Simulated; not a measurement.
# The cost of calculations on C2H10SSi2

C2H10SSi2 (SMILES C[Si](C)([SiH3])S) has 15 atoms, and is taken here as neutral and with spin multiplicity 1. A run at the CCSD(T)/def2-SVP level (132 basis functions) took 6.6 s, on 2 threads of an Intel Xeon 6975P-C (Granite Rapids).

Neighbour distances include: Si–S 2.17 Å, Si–Si 2.35 Å, Si–C 1.88 Å, S–H 1.35 Å. Single points, run with an electronic-structure code. Each one ran with 2 threads of an Intel Xeon 6975P-C (Granite Rapids).
- MP2 (def2-TZVPP, 328 functions; 17 frozen orbitals): 7.2 s; energy −1057.86066 hartree, correlation energy −0.79054 hartree
- CCSD(T) (def2-SVP, 132 functions; 17 frozen orbitals): 6.6 s; energy −1057.36612 hartree, correlation energy −0.72882 hartree

No cost ratio is given, since the runs differ in settings.

Another geometry was used too. Neighbour distances include: Si–S 2.19 Å, Si–Si 2.33 Å, Si–C 1.90 to 1.91 Å, S–H 1.32 Å. Single point, computed with an electronic-structure code. Settings: def2-SVP (132 functions); no search from other starts. r²SCAN-D4 took 1.5 s on 2 threads of an Intel Xeon 6975P-C (Granite Rapids). Result: energy −1058.95699 hartree, HOMO–LUMO gap 5.53 eV.

The CCSD(T)/def2-SVP run was launched with `dft run input.yaml --threads 2 --pin off --max-ram 5220MiB --events-out events.jsonl --progress --plain --runs-dir runs`.

Times are wall-clock times, each measured once on a host shared with other jobs, which makes it rough. The times of the program are those of a development build of December 2026. Unless noted, its times include a search for a lower state from other starts. Results belong to these settings; their convergence is not shown here.
